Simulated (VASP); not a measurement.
The cost of calculations on NaFeF2

The system is a slab of composition NaFeF2. A run at the r²SCAN+U level (4 atoms, 7×7×1 shifted k mesh) needed 36 min in VASP, with 1 MPI rank on an Intel Xeon.

Cell: 4 atoms, edges of 3.021, 3.116 and 20.739 Å, angles of 90°, 90° and 118.5°. Single points with forces, stress and populations, run with VASP 6.6.1. Settings: a 7×7×1 shifted k mesh; spin-polarised. Hardware for each run: 1 MPI rank on an Intel Xeon.

Method    Basis                       Gap (eV)  Largest force (eV/Å)  Net moment (μB)  Wall time  Notes
PBE       PAW (F, Fe, Na_pv), 520 eV  none      2.169                 3.65             7.2 min
r²SCAN+U  PAW (F, Fe, Na_pv), 580 eV  none      1.521                 3.78             36 min     U = 3.46 eV on Fe

No cost ratio is given, since the runs differ in settings. The forces show that the atoms are well away from equilibrium. The time of r²SCAN+U includes a first step with PBE, which took 11 min.

Each step of the r²SCAN+U run was launched with:
    mpirun -np 1 vasp_std > vasp.out

Times are wall-clock times, each measured once on a shared host, where other jobs can slow it. Results belong to these settings; their convergence is not shown here.
